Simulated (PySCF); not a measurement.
# MgHF: results and run times by method

MgHF has 3 atoms, and is taken here with a charge of +2 and with spin multiplicity 1. A run at the B3LYP-D3(BJ)/def2-TZVP level (69 basis functions) finished in 0.84 s in PySCF, on 1 thread of an Arm Neoverse N1. Every run below took under ten seconds.

Neighbour distances: Mg–F 1.89 Å, F–H 0.96 Å. Single points, run with PySCF 2.14.0 (with in-house routines). Settings: def2-TZVP (69 functions); density fitting. Each run used 1 thread of an Arm Neoverse N1.

| Method | Energy (hartree) | HOMO–LUMO gap (eV) | Wall time |
| --- | --- | --- | --- |
| OPBE | −299.71958 | 6.90 | 1.3 s |
| PBE-D3(BJ) | −299.58271 | 7.16 | 1.3 s |
| r²SCAN-D3(BJ) | −299.74494 | 9.14 | 2.3 s |
| HF | −298.97344 | 18.75 | 0.23 s |
| B3LYP-D3(BJ) | −299.82311 | 9.29 | 0.84 s |
| HSE06 | −299.62934 | 9.55 | 1.6 s |
| PBE0-D3(BJ) | −299.60673 | 10.31 | 0.76 s |

No ratio to PBE-D3(BJ) is drawn for the higher levels, because of different settings or a very short run.

Times are wall-clock times, each measured once on a shared host, where other jobs can slow it. The results hold for the settings shown, and need not be converged.
